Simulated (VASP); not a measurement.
# Timings for ZrCrC5: PBE and r²SCAN

The system is a crystal of composition ZrCrC5. A run at the r²SCAN level (7 atoms, 12×12×4 k mesh) took 29 min in VASP, with 1 MPI rank on an AMD EPYC (Zen 5).

Cell: 7 atoms, space group P3m1, edges of 2.672, 2.672 and 11.249 Å, angles of 90°, 90° and 120°, 9.93 Å³ per atom. Single points with forces, stress, populations and fields on a grid, computed with VASP 6.6.1. Settings: a 12×12×4 k mesh; spin-polarised.
- PBE (plane waves to 520 eV with PAW (C, Cr_pv, Zr_sv)): 8.0 min with 1 MPI rank on an Intel Xeon Platinum 8488C (Sapphire Rapids); no gap, pressure 0.3 GPa, largest force 0.032 eV/Å, net moment 1.10 μB
- r²SCAN (plane waves to 660 eV with PAW (C, Cr_pv, Zr_sv)): 29 min with 1 MPI rank on an AMD EPYC (Zen 5); no gap, pressure −0.8 GPa, largest force 0.330 eV/Å, net moment 1.46 μB

No cost ratio is given, since the runs differ in hardware and settings. The time of r²SCAN includes a first step with PBE, which took 8.9 min.

Each step of the r²SCAN run was launched with `mpirun -np 1 vasp_std > vasp.out`.

Times are wall-clock times, each measured once on a host shared with other jobs, which makes it rough. Results belong to these settings; their convergence is not shown here.
